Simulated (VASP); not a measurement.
# Timings for La3RuN4: PBE and r²SCAN

The system is a crystal of composition La3RuN4. A run at the r²SCAN level (8 atoms, 6×6×6 k mesh) needed 38 min in VASP, with 1 MPI rank on an AMD EPYC (Zen 5).

Cell: 8 atoms, space group P-43m, edges of 5.344 Å, angles of 90°, 19.08 Å³ per atom. Single points with forces, stress and populations, computed with VASP 6.6.1. Settings: a 6×6×6 k mesh; spin-polarised.
- PBE (plane waves to 600 eV with PAW (La, N, Ru_pv)): 18 min with 1 MPI rank on an AMD EPYC (Zen 4); no gap, pressure −0.2 GPa, largest force 0.046 eV/Å, net moment 1.35 μB
- r²SCAN (plane waves to 660 eV with PAW (La, N, Ru_pv)): 38 min with 1 MPI rank on an AMD EPYC (Zen 5); no gap, pressure −0.9 GPa, largest force 0.049 eV/Å, net moment 1.69 μB

No cost ratio is given, since the runs differ in hardware and settings. The time of r²SCAN includes a first step with PBE, which took 13 min.

Each step of the r²SCAN run was launched with `mpirun -np 1 vasp_std > vasp.out`.

Times are wall-clock times, each measured once on a host shared with other jobs, which makes it rough. The results hold for the settings shown, and need not be converged.
